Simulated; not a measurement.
# The cost of calculations on C6H2MoO6

C6H2MoO6 has 15 atoms, and is taken here as neutral and with spin multiplicity 1. A run at the RPA@PBE/def2-SVP level (209 basis functions) took 18 s, on 4 threads of an Intel Xeon at 2.5 GHz, building on an earlier run. Every run below took under five minutes.

Neighbour distances: Mo–C 2.05 to 2.09 Å, C–O 1.15 to 1.32 Å, O–H 0.97 Å, C–H 1.11 Å. Single points, run with an electronic-structure code. Settings: no search from other starts. Each run used 4 threads of an Intel Xeon at 2.5 GHz.

| Method | Basis | Energy (hartree) | Correlation energy (hartree) | HOMO–LUMO gap (eV) | Dipole (D) | Wall time | Notes |
| --- | --- | --- | --- | --- | --- | --- | --- |
| PBE-D4 | def2-SVP (209 functions) | −748.30218 | – | 2.36 | – | 7.0 s | core potential; started from an earlier run |
| r²SCAN-D3(BJ)-ATM | STO-3G (89 functions) | −4609.79387 | – | – | 3.37 | 12 s | also forces |
| HF | STO-3G (89 functions) | −4604.47655 | – | 8.72 | – | 3.6 s |  |
| PBE0-D4 | def2-SVP (209 functions) | −748.20415 | – | 4.12 | – | 12 s | core potential; started from an earlier run |
| PBE-QIDH | def2-TZVP (424 functions) | −748.80877 | – | – | – | 63 s | 12 frozen orbitals; core potential; started from an earlier run |
| MP2 | def2-SVP (209 functions) | −746.84502 | −2.28975 | – | – | 13 s | 12 frozen orbitals; core potential; started from an earlier run |
| RPA@PBE | def2-SVP (209 functions) | −747.67229 | −3.27743 | – | – | 18 s | 12 frozen orbitals; core potential; started from an earlier run |

No ratio to PBE-D4/def2-SVP is drawn for the higher levels, because of different settings or a start from an earlier run.

The RPA@PBE/def2-SVP run was launched with `dft run in.yaml --threads 4 --pin off --events-out ev --progress --plain --max-ram 9574MiB`.

Each time is the wall time of a single run on a host shared with other jobs, which makes it rough. The program was a development build of December 2026, and later builds may differ in speed. The results hold for the settings shown, and need not be converged.
